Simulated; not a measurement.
# What PBE and CCSD(T) cost for Be3Se3

Be3Se3 has 6 atoms, and is taken here as neutral and with spin multiplicity 1. A run at the CCSD(T)/def2-SVP level (123 basis functions) took 25 s, on 4 threads of an Intel Xeon Platinum 8375C (Ice Lake), building on an earlier run.

Neighbour distances: Se–Se 2.42 Å, Be–Se 2.04 to 2.25 Å, Be–Be 2.07 to 2.26 Å. Single points, computed with an electronic-structure code. Settings: no search from other starts; started from an earlier run. Each one ran with 4 threads of an Intel Xeon Platinum 8375C (Ice Lake).

| Method | Basis | Energy (hartree) | Correlation energy (hartree) | HOMO–LUMO gap (eV) | Dipole (D) | Wall time | Notes |
| --- | --- | --- | --- | --- | --- | --- | --- |
| PBE-D4 | def2-TZVP (201 functions) | −7247.89080 | – | 1.97 | 2.17 | 6.5 s | also forces |
| r²SCAN-D4 | def2-TZVP (201 functions) | −7248.99265 | – | 2.35 | – | 7.5 s |  |
| PBE0-D4 | def2-TZVP (201 functions) | −7248.13433 | – | 3.67 | – | 9.5 s |  |
| r²SCAN0-D4 | def2-TZVP (201 functions) | −7248.97085 | – | 3.90 | – | 12 s |  |
| r²SCANh-D4 | def2-TZVP (201 functions) | −7248.98329 | – | 2.99 | – | 11 s |  |
| CCSD(T) | def2-SVP (123 functions) | −7243.44365 | −0.81424 | – | – | 25 s | 27 frozen orbitals |

No ratio to PBE-D4/def2-TZVP is drawn for the higher levels, since the runs differ in settings.

The CCSD(T)/def2-SVP run was launched with `dft run in.yaml --threads 4 --pin off --events-out ev --progress --plain --max-ram 4787MiB`.

Each time is the wall time of a single run on a host shared with other jobs, which makes it rough. The times of the program are those of a development build of December 2026. The results hold for the settings shown, and need not be converged.
